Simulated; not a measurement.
How long does CCSD(T) take for C2H2FSi?

C2H2FSi (SMILES C=C=[Si-]F) has 6 atoms, and is taken here with a charge of −1 and with spin multiplicity 1. A run at the CCSD(T)/def2-SVPD level (103 basis functions) took 6.9 s, on 2 threads of an Arm Neoverse V1. Every run below took under ten seconds.

Neighbour distances: Si–F 1.74 Å, Si–C 1.75 Å, C–C 1.33 Å, C–H 1.11 Å. Single points, computed with an electronic-structure code. Hardware for each run: 2 threads of an Arm Neoverse V1.

Method   Basis                        Energy (hartree)  Correlation energy (hartree)  Wall time  Notes
MP2      def2-TZVPPD (196 functions)  −466.02112        −0.69135                      3.0 s      8 frozen orbitals
CCSD(T)  def2-SVPD (103 functions)    −465.64748        −0.62470                      6.9 s      8 frozen orbitals

No ratio is drawn from the two times, since the runs differ in settings.

Another geometry was used too. Neighbour distances: Si–F 1.79 Å, Si–C 1.75 Å, C–C 1.31 Å, C–H 1.11 Å. Single point, run with an electronic-structure code. Settings: def2-SVPD (103 functions); no search from other starts. r²SCAN-D4 took 1.4 s on 2 threads of an Arm Neoverse V1. Result: energy −466.41889 hartree.

The CCSD(T)/def2-SVPD run was launched with:
    dft run input.yaml --threads 2 --pin off --max-ram 4350MiB --events-out events.jsonl --progress --plain --runs-dir runs

Each time is the wall time of a single run on a host shared with other jobs, which makes it rough. The times of the program are those of a development build of December 2026. Unless noted, its times include a search for a lower state from other starts. The results hold for the settings shown, and need not be converged.
